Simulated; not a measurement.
# What PBE and PBE0 cost for CH3CuOSi

CH3CuOSi has 7 atoms, and is taken here with a charge of +1 and with spin multiplicity 2. A run at the PBE0-D4/def2-TZVP level (162 basis functions) took 3.7 s, on 4 threads of an Arm Neoverse V1, building on an earlier run. Every run below took under ten seconds.

Neighbour distances: Cu–Si 2.32 Å, Cu–C 1.89 Å, C–O 1.13 Å, Si–H 1.50 Å. Single points, computed with an electronic-structure code. Settings: def2-TZVP (162 functions); unrestricted; no search from other starts; started from an earlier run. Each run used 4 threads of an Arm Neoverse V1.

| Method | Energy (hartree) | Wall time |
| --- | --- | --- |
| PBE-D4 | −2044.38033 | 2.5 s |
| r²SCAN-D4 | −2044.79708 | 5.5 s |
| PBE0-D4 | −2044.39740 | 3.7 s |

No ratio to PBE-D4 is drawn for r²SCAN-D4 or PBE0-D4, because of a start from an earlier run.

The PBE0-D4 run was launched with `dft run in.yaml --threads 4 --pin off --events-out ev --progress --plain --max-ram 3916MiB`.

Times are wall-clock times, each measured once on a host shared with other jobs, which makes it rough. The times of the program are those of a development build of December 2026. Results belong to these settings; their convergence is not shown here.
